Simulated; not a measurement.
# EuZn2Sb2: results and run times by method

The system is a crystal of composition EuZn2Sb2. A run at the HSE06 level (5 atoms, 6×6×4 k mesh) finished in 4.8 min, on 4 threads of an Arm Neoverse V1, building on an earlier run. Every run below took under five minutes.

Starting cell: 5 atoms, space group P-3m1, edges of 4.511, 4.511 and 7.523 Å, angles of 90°, 90° and 120°, 26.51 Å³ per atom. Relaxations of cell and atoms, run with an electronic-structure code. Settings: a 7×7×4 k mesh; spin-polarised.

| Method | Basis | Relaxed volume (Å³/atom) | Gap (eV) | Net moment (μB) | Wall time | Hardware |
| --- | --- | --- | --- | --- | --- | --- |
| PBE | PAW, 420 eV | 26.81 | none | 6.95 | 43 s | 2 threads, Intel Xeon Platinum 8488C (Sapphire Rapids) |
| RPBE | PAW, 420 eV | 28.00 | none | 6.95 | 69 s | 2 threads, Intel Xeon Platinum 8488C (Sapphire Rapids) |
| r²SCAN | PAW, 500 eV | 26.39 | none | 6.96 | 73 s | 2 threads, Intel Xeon 6975P-C (Granite Rapids) |

No ratio to PBE is drawn for r²SCAN, since the runs differ in hardware and settings.

Another cell: 5 atoms, space group P-3m1, edges of 4.559, 4.559 and 7.592 Å, angles of 90°, 90° and 120°, 27.33 Å³ per atom. Single points with forces, stress and populations, computed with an electronic-structure code. Settings: plane waves to 420 eV with PAW; a 6×6×4 k mesh. Each run used 4 threads of an Arm Neoverse V1.

| Method | Gap (eV) | Pressure (GPa) | Largest force (eV/Å) | Net moment (μB) | Wall time | Notes |
| --- | --- | --- | --- | --- | --- | --- |
| PBE+U | none | −1.8 | 0.157 | – | 13 s | U = 6 eV on Eu; no spin polarisation |
| HSE06 | none | −0.6 | 0.032 | 6.98 | 4.8 min | spin-polarised; started from an earlier run; also fields on a grid |

No cost ratio is given, since the runs differ in settings.

The HSE06 run was launched with `dft run input.yaml --threads 4 --pin off --max-ram 7168MiB --backend cpu --events-out ev --progress --plain --runs-dir out`.

Each time is the wall time of a single run on a host shared with other jobs, which makes it rough. The program was a development build of December 2026, and later builds may differ in speed. With spin, its times can include a search for a lower state. Some runs may not have reached the lowest state. The results hold for the settings shown, and need not be converged.
